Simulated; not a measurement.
# CuPbBiS3 at 4 levels of theory: results, times and hardware

The system is a periodic cell of composition CuPbBiS3. A run at the PBE0 level (24 atoms, 2×6×2 k mesh) finished in 6.6 min, on 6 threads of an Intel Xeon 6975P-C (Granite Rapids).

Starting cell: 24 atoms, space group Pnma, edges of 11.537, 4.015 and 11.184 Å, angles of 90°, 21.59 Å³ per atom. Relaxations of cell and atoms, run with an electronic-structure code. Settings: a 4×10×4 k mesh; no spin polarisation. Hardware for each run: 8 threads of an AMD EPYC 7R43 (Zen 3).
- PBE (plane waves to 420 eV with PAW): 9.2 min; relaxed volume 22.87 Å³/atom, gap 0.67 eV
- PBEsol (plane waves to 420 eV with PAW): 7.9 min; relaxed volume 21.42 Å³/atom, gap 0.51 eV
- r²SCAN (plane waves to 500 eV with PAW): 16 min; relaxed volume 22.44 Å³/atom, gap 0.85 eV

No ratio to PBE is drawn for r²SCAN, since the runs differ in settings.

Another cell: 24 atoms, space group Pnma, edges of 11.777, 4.038 and 11.327 Å, angles of 90°, 22.44 Å³ per atom. Single point with forces, stress, DOS, Bader charges, populations and fields on a grid, run with an electronic-structure code. Settings: plane waves to 420 eV with PAW (an earlier set); a 2×6×2 k mesh; no spin polarisation. PBE0 took 6.6 min on 6 threads of an Intel Xeon 6975P-C (Granite Rapids). Result: gap 2.13 eV, pressure −0.2 GPa, largest force 0.280 eV/Å.

The PBE0 run was launched with `dft run input.yaml --threads 6 --pin off --max-ram 14336MiB --backend cpu --events-out ev --progress --plain --runs-dir out`.

Times are wall-clock times, each measured once on a host shared with other jobs, which makes it rough. The program was a development build of December 2026, and later builds may differ in speed. Gaps are read on the k mesh, which can miss the band edges. Results belong to these settings; their convergence is not shown here.
